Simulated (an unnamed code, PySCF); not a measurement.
BSi2H5O: r²SCANh and PBE0

BSi2H5O (SMILES O[Si]B[SiH3]) has 9 atoms, and is taken here as neutral and with spin multiplicity 1. An NMR calculation at the PBE0/pcSseg-2 level (228 basis functions) took 30 s in PySCF, on 1 thread of an AMD EPYC 7R43 (Zen 3).

Neighbour distances include: Si–O 1.67 Å, B–Si 1.97 to 2.02 Å, Si–H 1.50 Å, O–H 0.96 Å. NMR calculation with field gradients and a triplet excitation, computed with PySCF 2.14.0 (with in-house routines). Settings: pcSseg-2 (228 functions); density fitting. PBE0 took 30 s on 1 thread of an AMD EPYC 7R43 (Zen 3). Result: mean H shielding 25.09 ppm, HOMO–LUMO gap 3.17 eV.

Neighbour distances at the start include: Si–O 1.51 Å, B–Si 1.97 Å, Si–H 1.47 to 1.48 Å, O–H 0.99 Å. Geometry optimisation, computed with the unnamed code. Settings: 6-31G (54 functions), r²SCANh. Result: energy −681.76522 hartree, dipole 1.22 D.

The r²SCANh/6-31G run was launched with:
    dft run input.yaml --threads 1 --pin off --max-ram 2048MiB --backend cpu --events-out ev --progress --plain --runs-dir out

Each time is the wall time of a single run on a shared host, where other jobs can slow it. The results hold for the settings shown, and need not be converged.
